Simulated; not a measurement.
# HfB11N12: results and run times by method

The system is a supercell of composition HfB11N12. A run at the HSE06 level (24 atoms, 1×1×1 shifted k mesh) needed 13 s, on one NVIDIA H100 GPU and 4 threads of an AMD EPYC 7R13 (Zen 3). Every run below took under a minute.

Cell: 24 atoms, edges of 5.099, 5.099 and 7.649 Å, angles of 60°, 5.86 Å³ per atom. Single points with forces, populations and analysis of states, run with an electronic-structure code. Settings: a 1×1×1 shifted k mesh; spin-polarised; symmetry off.

| Method | Basis | Gap (eV) | Largest force (eV/Å) | Net moment (μB) | Wall time | Hardware |
| --- | --- | --- | --- | --- | --- | --- |
| r²SCAN | PAW, 500 eV | 0.64 | 0.367 | 1.00 | 10 s | 4 threads, AMD EPYC 7R13 (Zen 3) |
| HSE06 | PAW, 420 eV | 1.40 | 0.290 | 1.00 | 13 s | 1 × NVIDIA H100 + 4 threads, AMD EPYC 7R13 (Zen 3) |

No ratio is drawn from the two times, since the runs differ in hardware and settings. At one k point in this cell, the results of HSE06 may be off.

The HSE06 run was launched with `dft run in.yaml --threads 4 --pin off --max-ram 42750MiB --runs-dir r --events-out ev --progress --plain --backend cuda --devices 0, --max-vram 37GiB`.

Each time is the wall time of a single run on a host shared with other jobs, which makes it rough. Other jobs may have used the GPU too. The program was a development build of December 2026, and later builds may differ in speed. With spin, its times can include a search for a lower state. Gaps lie between the cell's highest filled and lowest empty level on the k mesh. The 1×1×1 mesh is coarse, and a denser one would cost more. The results hold for the settings shown, and need not be converged.
